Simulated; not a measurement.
Hf2Se4: results and run times by method

Hf2Se4 has 6 atoms, and is taken here as neutral and with spin multiplicity 3, which need not be its ground state. A run at the MP2/def2-TZVP level (272 basis functions) finished in 63 s, on 4 threads of an Arm Neoverse V2, building on an earlier run.

Neighbour distances: Hf–Hf 2.81 Å, Hf–Se 2.50 to 2.65 Å. Single points, computed with an electronic-structure code. Settings: def2-TZVP (272 functions); unrestricted; no search from other starts; core potential; started from an earlier run. Hardware for each run: 4 threads of an Arm Neoverse V2.

Method     Energy (hartree)  Correlation energy (hartree)  Wall time  Notes
PBE-D4     −9701.14380       –                             38 s
r²SCAN-D4  −9702.53217       –                             2.4 min
PBE0-D4    −9701.37033       –                             84 s
PBE-QIDH   −9699.90883       –                             2.9 min    36 frozen orbitals
MP2        −9696.21549       −1.60623                      63 s       36 frozen orbitals

No ratio to PBE-D4 is drawn for the higher levels, because of a start from an earlier run.

The MP2 run was launched with:
    dft run in.yaml --threads 4 --pin off --events-out ev --progress --plain --max-ram 4787MiB

Each time is the wall time of a single run on a shared host, where other jobs can slow it. The program was a development build of December 2026, and later builds may differ in speed. The results hold for the settings shown, and need not be converged.
